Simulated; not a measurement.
# C3H8S2Si2: results and run times by method

C3H8S2Si2 has 15 atoms, and is taken here as neutral and with spin multiplicity 1. A run at the CCSD(T)/def2-SVP level (154 basis functions) took 28 s, on 4 threads of an Arm Neoverse V1. Every run below took under a minute.

Neighbour distances include: Si–S 2.16 to 2.19 Å, Si–Si 2.74 Å, C–S 1.78 Å, Si–C 1.89 to 1.90 Å. Single points, computed with an electronic-structure code. Each run used 4 threads of an Arm Neoverse V1.
- MP2 (def2-TZVPP, 373 functions; 23 frozen orbitals): 14 s; energy −1492.42720 hartree, correlation energy −1.07966 hartree
- CCSD(T) (def2-SVP, 154 functions; 23 frozen orbitals): 28 s; energy −1491.69824 hartree, correlation energy −0.96706 hartree

No ratio is drawn from the two times, since the runs differ in settings.

The CCSD(T)/def2-SVP run was launched with `dft run input.yaml --threads 4 --pin off --max-ram 7830MiB --events-out events.jsonl --progress --plain --runs-dir runs`.

Each time is the wall time of a single run on a host shared with other jobs, which makes it rough. The program was a development build of December 2026, and later builds may differ in speed. Unless noted, its times include a search for a lower state from other starts. The results hold for the settings shown, and need not be converged.
